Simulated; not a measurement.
# How long does r²SCAN take for K8Ta5Nb3O24?

The system is a periodic cell of composition K8Ta5Nb3O24. A run at the r²SCAN level (40 atoms, 1×1×1 shifted k mesh) finished in 3.2 s, on one NVIDIA GB300 GPU and 8 threads of an Arm Neoverse V2.

Cell: 40 atoms, space group R3m, edges of 7.982 Å, angles of 90°, 12.71 Å³ per atom. Single point with forces, populations and analysis of states, run with an electronic-structure code. Settings: plane waves to 500 eV with PAW; a 1×1×1 shifted k mesh; no spin polarisation; symmetry off. r²SCAN took 3.2 s on one NVIDIA GB300 GPU and 8 threads of an Arm Neoverse V2. Result: gap 3.45 eV, largest force 0.105 eV/Å.

Starting cell: 40 atoms, space group P1, edges of 7.972 Å, angles of 90°, 12.66 Å³ per atom. Relaxation of the atoms and part of the cell, run with an electronic-structure code. Further output: populations. Settings: plane waves to 420 eV with PAW; a 1×1×1 shifted k mesh; no spin polarisation; symmetry off. PBEsol took 8.7 s on one NVIDIA GB300 GPU and 8 threads of an Arm Neoverse V2. Result: relaxed volume 12.71 Å³/atom, gap 3.00 eV.

The r²SCAN run was launched with `dft run in.yaml --threads 8 --pin off --max-ram 118750MiB --runs-dir r --events-out ev --progress --plain --backend cuda --devices 0,`.

Times are wall-clock times, each measured once on a host shared with other jobs, which makes it rough. Other jobs may have used the GPU too. The program was a development build of December 2026, and later builds may differ in speed. Gaps are read on the k mesh, which can miss the band edges. The 1×1×1 mesh is coarse, and a denser one would cost more. Results belong to these settings; their convergence is not shown here.
